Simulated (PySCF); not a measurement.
# C4H9F3N2: results and run times by method

C4H9F3N2 (SMILES NCC(N)CC(F)(F)F) has 18 atoms, and is taken here as neutral and with spin multiplicity 1. An NMR calculation at the PBE0/pcSseg-1 level (198 basis functions) needed 29 s in PySCF, on 1 thread of an Arm Neoverse V1. Every run below took under a minute.

Neighbour distances include: C–F 1.34 to 1.35 Å, C–N 1.45 Å, C–C 1.51 to 1.54 Å, N–H 1.01 to 1.02 Å. NMR calculations, run with PySCF 2.14.0 (with in-house routines). Settings: pcSseg-1 (198 functions); density fitting. Each run used 1 thread of an Arm Neoverse V1.
- KT2: 41 s; mean C shielding 112.1 ppm, mean H shielding 29.53 ppm, HOMO–LUMO gap 5.70 eV
- PBE0 (also field gradients): 29 s; mean C shielding 114.3 ppm, mean H shielding 29.70 ppm, HOMO–LUMO gap 7.99 eV

No ratio is drawn from the two times, since the runs differ in settings.

Each time is the wall time of a single run on a shared host, where other jobs can slow it. Results belong to these settings; their convergence is not shown here.
